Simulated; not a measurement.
# What HF and r²SCAN cost for AlBSi2H7

AlBSi2H7 has 11 atoms, and is taken here with a charge of +1 and with spin multiplicity 1. A run at the r²SCAN-D4/def2-SVP level (103 basis functions) finished in 3.6 s, on 1 thread of an Intel Xeon Platinum 8259CL (Cascade Lake). Every run below took under ten seconds.

Neighbour distances include: Al–Si 2.53 to 2.54 Å, B–Si 1.92 Å, Si–H 1.48 Å, Al–H 1.58 Å. Single points, run with an electronic-structure code. Each one ran with 1 thread of an Intel Xeon Platinum 8259CL (Cascade Lake).

| Method | Basis | Energy (hartree) | HOMO–LUMO gap (eV) | Wall time | Notes |
| --- | --- | --- | --- | --- | --- |
| r²SCAN-D4 | def2-SVP (103 functions) | −849.63824 | 1.97 | 3.6 s | no search from other starts |
| HF | STO-3G (39 functions) | −838.34108 | – | 0.42 s |  |

No ratio is drawn from the two times, since the runs differ in settings.

The r²SCAN-D4/def2-SVP run was launched with `dft run input.yaml --threads 1 --pin off --max-ram 2610MiB --events-out events.jsonl --progress --plain --runs-dir runs`.

Times are wall-clock times, each measured once on a host shared with other jobs, which makes it rough. The program was a development build of December 2026, and later builds may differ in speed. Unless noted, its times include a search for a lower state from other starts. Results belong to these settings; their convergence is not shown here.
